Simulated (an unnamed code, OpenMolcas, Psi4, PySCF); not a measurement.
How long does CCSD(T) take for C2H2ClF?

C2H2ClF has 6 atoms, and is taken here as neutral and with spin multiplicity 1. A run at the CCSD(T)/def2-TZVPP level (163 basis functions) took 13 s in the unnamed code, on 4 threads of a virtual AMD Turin.

Neighbour distances: C–Cl 1.71 Å, C–F 1.33 Å, C–C 1.32 Å, C–H 1.08 Å. The geometry need not be a minimum. Single points, computed with the unnamed code. Hardware for each run: 4 threads of a virtual AMD Turin.

Method     Basis                       Energy (hartree)  Correlation energy (hartree)  HOMO–LUMO gap (eV)  Wall time  Notes
LDA        def2-TZVPP (163 functions)  −634.67398        –                             –                   0.65 s
PBE-D4     def2-TZVPP (163 functions)  −637.13260        –                             –                   0.96 s
B97M-V     def2-TZVPP (163 functions)  −637.35419        –                             –                   2.7 s
r²SCAN-D4  def2-TZVPP (163 functions)  −637.39105        –                             –                   1.5 s
B3LYP-D4   def2-TZVPP (163 functions)  −637.53259        –                             –                   1.1 s
PBE0-D4    def2-TZVPP (163 functions)  −637.17173        –                             7.24                1.2 s
ωB97M-V    def2-TZVPP (163 functions)  −637.42964        –                             –                   2.5 s
PBE-QIDH   def2-TZVPP (163 functions)  −637.05719        –                             –                   2.3 s      8 frozen orbitals
MP2        def2-QZVPP (301 functions)  −636.72313        −0.81729                      –                   5.5 s      8 frozen orbitals
RPA@PBE    def2-TZVPP (163 functions)  −637.03088        −1.19161                      –                   1.8 s      8 frozen orbitals
CCSD(T)    def2-TZVPP (163 functions)  −636.69924        −0.81394                      –                   13 s       8 frozen orbitals

At the same numerical settings on the same kind of machine, PBE-QIDH/def2-TZVPP took about 0.84 times as long as B97M-V/def2-TZVPP, RPA@PBE/def2-TZVPP about 0.68 times and CCSD(T)/def2-TZVPP about 4.7 times. A ratio under one can come from fewer iterations or a quieter host. No ratio to B97M-V/def2-TZVPP is drawn for MP2/def2-QZVPP, since the runs differ in settings.

Neighbour distances: C–Cl 1.71 Å, C–F 1.33 Å, C–C 1.32 Å, C–H 1.08 Å. Single points, run with Psi4 1.11. Settings: 6-311+G** (108 functions).

Method      Energy (hartree)  Correlation energy (hartree)  HOMO–LUMO gap (eV)  Dipole (D)  Notes
ωB97X       −637.43575        –                             11.69               0.19        also forces
DSD-PBEP86  −636.82453        –                             –                   –           8 frozen orbitals; density fitting for correlation
MP3         −636.49562        −0.64084                      –                   –           8 frozen orbitals

No ratio to ωB97X is drawn for DSD-PBEP86 or MP3, since the runs differ in hardware and settings.

Neighbour distances: C–Cl 1.71 Å, C–F 1.33 Å, C–C 1.32 Å, C–H 1.08 Å. NMR calculations, run with PySCF 2.14.0 (with in-house routines). Settings: pcSseg-2 (179 functions); density fitting. Each run used 1 thread of an Arm Neoverse N1.

Method  Mean C shielding (ppm)  Mean H shielding (ppm)  HOMO–LUMO gap (eV)
KT3     54.0                    25.35                   5.27
B97-2   49.2                    25.34                   7.09

Another geometry was used too. Neighbour distances: C–Cl 1.71 Å, C–F 1.34 Å, C–C 1.32 Å, C–H 1.08 Å. Single points, run with OpenMolcas 26.06. Each one ran with 1 thread of an Arm Neoverse V2.

Method  Basis                    Energy (hartree)  HOMO–LUMO gap (eV)  Dipole (D)  Notes
HF      def2-SVP (70 functions)  −635.51061        14.25               0.29        also forces
PBE0    def2-SVP (70 functions)  −636.79878        7.37                0.18        also forces
B2PLYP  3-21G (44 functions)     −633.84602        –                   –           8 frozen orbitals

The CCSD(T)/def2-TZVPP run was launched with:
    dft run in.yaml --threads 4 --pin off --events-out ev --progress --plain --max-ram 9574MiB

Times are wall-clock times, each measured once on a shared host, where other jobs can slow it. The unnamed code was a development build of December 2026, and later builds may differ in speed. Unless noted, its times include a search for a lower state from other starts. The results hold for the settings shown, and need not be converged.
